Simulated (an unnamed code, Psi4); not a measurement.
# The cost of calculations on MoSCl2F2

MoSCl2F2 (SMILES [F][Mo]([F])(=[S])([Cl])[Cl]) has 6 atoms, and is taken here as neutral and with spin multiplicity 1. A run at the CCSD(T)/def2-TZVPP level (244 basis functions) finished in 5.5 min in the unnamed code, on 4 threads of an Arm Neoverse V2.

Neighbour distances: Mo–Cl 2.26 Å, Mo–S 2.06 Å, Mo–F 1.84 Å. Single points, run with the unnamed code. Settings: core potential. Each run used 4 threads of an Arm Neoverse V2.

| Method | Basis | Energy (hartree) | Correlation energy (hartree) | HOMO–LUMO gap (eV) | Dipole (D) | Wall time | Notes |
| --- | --- | --- | --- | --- | --- | --- | --- |
| LDA | def2-TZVPP (244 functions) | −1581.16845 | – | 2.30 | – | 1.4 s |  |
| BLYP-D4 | def2-TZVPP (244 functions) | −1586.84924 | – | 2.30 | – | 2.4 s |  |
| B97M-V | def2-TZVPP (244 functions) | −1586.44445 | – | 2.69 | – | 8.5 s |  |
| r²SCAN-D4 | def2-TZVPP (244 functions) | −1586.73510 | – | 2.61 | 1.47 | 7.0 s | also forces |
| HSE06-D4 | def2-TZVPP (244 functions) | −1586.16438 | – | 3.50 | – | 4.2 s |  |
| PBE0-D4 | def2-TZVPP (244 functions) | −1586.19492 | – | 4.27 | – | 4.1 s |  |
| r²SCANh-D4 | def2-TZVPP (244 functions) | −1586.68192 | – | 3.34 | – | 7.0 s |  |
| PBE-QIDH | def2-TZVPP (244 functions) | −1585.85009 | – | – | – | 8.5 s | 17 frozen orbitals |
| MP2 | def2-QZVPP (405 functions) | −1585.06791 | −1.83738 | – | – | 26 s | 17 frozen orbitals |
| RPA@PBE | def2-TZVPP (244 functions) | −1585.51662 | −2.45468 | – | – | 6.0 s | 17 frozen orbitals |
| CCSD(T) | def2-TZVPP (244 functions) | −1584.90780 | −1.72996 | – | – | 5.5 min | 17 frozen orbitals |

At the same numerical settings on the same kind of machine, PBE-QIDH/def2-TZVPP took about 6.1 times as long as LDA/def2-TZVPP, RPA@PBE/def2-TZVPP about 4.3 times and CCSD(T)/def2-TZVPP about 240 times. No ratio to LDA/def2-TZVPP is drawn for r²SCAN-D4/def2-TZVPP or MP2/def2-QZVPP, since the runs differ in settings.

Neighbour distances: Mo–Cl 2.26 Å, Mo–S 2.06 Å, Mo–F 1.84 Å. Single points, computed with Psi4 1.11. Settings: density fitting; core potential.

| Method | Basis | Energy (hartree) | Correlation energy (hartree) | HOMO–LUMO gap (eV) | Dipole (D) | Notes |
| --- | --- | --- | --- | --- | --- | --- |
| PBE-D4 | def2-TZVPP (244 functions) | −1586.17663 | – | 2.35 | 1.38 |  |
| r²SCAN-D4 | def2-TZVPP (244 functions) | −1586.73501 | – | 2.61 | 1.47 |  |
| ωB97M-V | def2-TZVPP (244 functions) | −1586.61324 | – | 8.46 | 1.94 |  |
| MP2 | def2-QZVPP (405 functions) | −1585.06733 | −1.83699 | – | – | 17 frozen orbitals; density fitting for correlation |

No ratio to PBE-D4/def2-TZVPP is drawn for r²SCAN-D4/def2-TZVPP, ωB97M-V/def2-TZVPP or MP2/def2-QZVPP, since the runs differ in hardware or settings.

The CCSD(T)/def2-TZVPP run was launched with `dft run in.yaml --threads 4 --pin off --events-out ev --progress --plain --max-ram 10444MiB`.

Times are wall-clock times, each measured once on a host shared with other jobs, which makes it rough. The unnamed code was a development build of December 2026, and later builds may differ in speed. Unless noted, its times include a search for a lower state from other starts. The results hold for the settings shown, and need not be converged.
